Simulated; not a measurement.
# Ba7Hf8TaO24 at 2 levels of theory: results, times and hardware

The system is a supercell of composition Ba7Hf8TaO24. A run at the HSE06 level (40 atoms, 1×1×1 shifted k mesh) took 18 s, on one NVIDIA GB200 GPU and 8 threads of an Arm Neoverse V2. Every run below took under a minute.

Cell: 40 atoms, edges of 8.315 Å, angles of 90°, 14.37 Å³ per atom. Single point with forces, populations and analysis of states, computed with an electronic-structure code. Settings: plane waves to 420 eV with PAW; a 1×1×1 shifted k mesh; spin-polarised; symmetry off; total moment held. HSE06 took 18 s on one NVIDIA GB200 GPU and 8 threads of an Arm Neoverse V2. Result: gap 1.64 eV, largest force 0.390 eV/Å, net moment 1.00 μB.

Starting cell: 40 atoms, edges of 8.315 Å, angles of 90°, 14.37 Å³ per atom. Its atoms' positions may differ from those above. Relaxation of the atoms, run with an electronic-structure code. Further output: populations. Settings: plane waves to 420 eV with PAW; a 1×1×1 shifted k mesh; spin-polarised; symmetry off. PBEsol took 15 s on one NVIDIA GB200 GPU and 8 threads of an Arm Neoverse V2. Result: gap 0.48 eV, net moment 3.00 μB.

The HSE06 run was launched with `dft run in.yaml --threads 8 --pin off --max-ram 118750MiB --runs-dir r --events-out ev --progress --plain --backend cuda --devices 0, --max-vram 170GiB`.

Each time is the wall time of a single run on a shared host, where other jobs can slow it. Other jobs may have used the GPU too. The program was a development build of December 2026, and later builds may differ in speed. With spin, its times can include a search for a lower state. Gaps lie between the cell's highest filled and lowest empty level on the k mesh. The 1×1×1 mesh is coarse, and a denser one would cost more. The results hold for the settings shown, and need not be converged.
